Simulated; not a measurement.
The cost of calculations on C4H4F2O2S

C4H4F2O2S (SMILES O=S1(=O)C(F)C=CC1F) has 13 atoms, and is taken here as neutral and with spin multiplicity 1. A run at the r²SCAN-D4/def2-SVP level (150 basis functions) needed 2.7 s, on 4 threads of an Arm Neoverse V1.

Neighbour distances include: S–O 1.43 Å, C–S 1.87 Å, C–F 1.36 Å, C–C 1.32 to 1.49 Å. Single points, computed with an electronic-structure code. Hardware for each run: 4 threads of an Arm Neoverse V1.

Method     Basis                     Energy (hartree)  Wall time  Notes
r²SCAN-D4  def2-SVP (150 functions)  −902.25771        2.7 s      no search from other starts
HF         STO-3G (53 functions)     −888.44784        0.30 s

No ratio is drawn from the two times, since the runs differ in settings.

The r²SCAN-D4/def2-SVP run was launched with:
    dft run input.yaml --threads 4 --pin off --max-ram 7830MiB --events-out events.jsonl --progress --plain --runs-dir runs

Times are wall-clock times, each measured once on a shared host, where other jobs can slow it. The program was a development build of December 2026, and later builds may differ in speed. Unless noted, its times include a search for a lower state from other starts. Results belong to these settings; their convergence is not shown here.
